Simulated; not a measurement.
C6H3Ga at 2 levels of theory: results, times and hardware

C6H3Ga has 10 atoms, and is taken here as neutral and with spin multiplicity 1. A run at the r²SCAN-D4/def2-SVP level (131 basis functions) needed 2.6 s, on 2 threads of an Arm Neoverse V2. Every run below took under ten seconds.

Neighbour distances: Ga–C 2.16 Å, C–C 1.21 to 1.49 Å, C–H 1.05 to 1.08 Å. Single points, computed with an electronic-structure code. Each run used 2 threads of an Arm Neoverse V2.

Method     Basis                     Energy (hartree)  HOMO–LUMO gap (eV)  Wall time  Notes
r²SCAN-D4  def2-SVP (131 functions)  −2154.54088       2.26                2.6 s      no search from other starts
HF         STO-3G (51 functions)     −2126.73244       –                   1.6 s

No ratio is drawn from the two times, since the runs differ in settings.

The r²SCAN-D4/def2-SVP run was launched with:
    dft run input.yaml --threads 2 --pin off --max-ram 6090MiB --events-out events.jsonl --progress --plain --runs-dir runs

Each time is the wall time of a single run on a host shared with other jobs, which makes it rough. The times of the program are those of a development build of December 2026. Unless noted, its times include a search for a lower state from other starts. Results belong to these settings; their convergence is not shown here.
